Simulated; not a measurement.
# C3H8F3NTi: results and run times by method

C3H8F3NTi has 16 atoms, and is taken here with a charge of +1 and with spin multiplicity 2. A run at the PBE0-D4/def2-TZVP level (310 basis functions) needed 23 s, on 4 threads of an Arm Neoverse V2, building on an earlier run. Every run below took under a minute.

Neighbour distances include: Ti–F 1.70 to 1.71 Å, Ti–N 2.03 Å, C–N 1.43 to 1.44 Å, C–C 1.54 Å. Single points, run with an electronic-structure code. Settings: def2-TZVP (310 functions); unrestricted; no search from other starts; started from an earlier run. Each one ran with 4 threads of an Arm Neoverse V2.
- PBE-D4: 12 s; energy −1322.32186 hartree
- PBE0-D4: 23 s; energy −1322.33198 hartree

No cost ratio is given, because of a start from an earlier run.

The PBE0-D4 run was launched with `dft run in.yaml --threads 4 --pin off --events-out ev --progress --plain --max-ram 4787MiB`.

Times are wall-clock times, each measured once on a host shared with other jobs, which makes it rough. The program was a development build of December 2026, and later builds may differ in speed. The results hold for the settings shown, and need not be converged.
